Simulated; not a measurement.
# What PBE and CCSD(T) cost for CH3AsCuN

CH3AsCuN has 7 atoms, and is taken here as neutral and with spin multiplicity 1. A run at the CCSD(T)/def2-TZVP level (173 basis functions) needed 50 s, on 4 threads of an Arm Neoverse V2, building on an earlier run. Every run below took under a minute.

Neighbour distances: Cu–As 2.33 Å, Cu–C 1.87 Å, C–N 1.17 Å, As–H 1.51 Å. Single points, run with an electronic-structure code. Settings: no search from other starts. Each run used 4 threads of an Arm Neoverse V2.

| Method | Basis | Energy (hartree) | Correlation energy (hartree) | HOMO–LUMO gap (eV) | Dipole (D) | Wall time | Notes |
| --- | --- | --- | --- | --- | --- | --- | --- |
| PBE-D4 | def2-TZVP (173 functions) | −3970.41802 | – | 4.10 | 9.87 | 2.0 s | started from an earlier run; also forces |
| r²SCAN-D4 | def2-TZVP (173 functions) | −3971.03080 | – | 4.39 | – | 3.5 s | started from an earlier run |
| HF | 6-31G (78 functions) | −3966.47421 | – | 11.73 | – | 0.55 s |  |
| HSE06-D4 | def2-TZVP (173 functions) | −3970.46780 | – | 5.59 | – | 2.8 s | started from an earlier run |
| PBE0-D4 | def2-TZVP (173 functions) | −3970.47447 | – | 6.38 | – | 2.8 s | started from an earlier run |
| ωB97M-V | def2-TZVP (173 functions) | −3970.85261 | – | 10.64 | – | 8.0 s | started from an earlier run |
| B2PLYP | def2-TZVP (173 functions) | −3970.35953 | – | – | – | 4.2 s | 20 frozen orbitals; started from an earlier run |
| RPA@PBE | def2-TZVP (173 functions) | −3968.64936 | −1.50588 | – | – | 3.3 s | 20 frozen orbitals; started from an earlier run |
| CCSD(T) | def2-TZVP (173 functions) | −3968.29712 | −1.06280 | – | – | 50 s | 20 frozen orbitals; started from an earlier run |

No ratio to PBE-D4/def2-TZVP is drawn for the higher levels, since the runs differ in settings.

The CCSD(T)/def2-TZVP run was launched with `dft run in.yaml --threads 4 --pin off --events-out ev --progress --plain --max-ram 3916MiB`.

Times are wall-clock times, each measured once on a host shared with other jobs, which makes it rough. The times of the program are those of a development build of December 2026. Results belong to these settings; their convergence is not shown here.
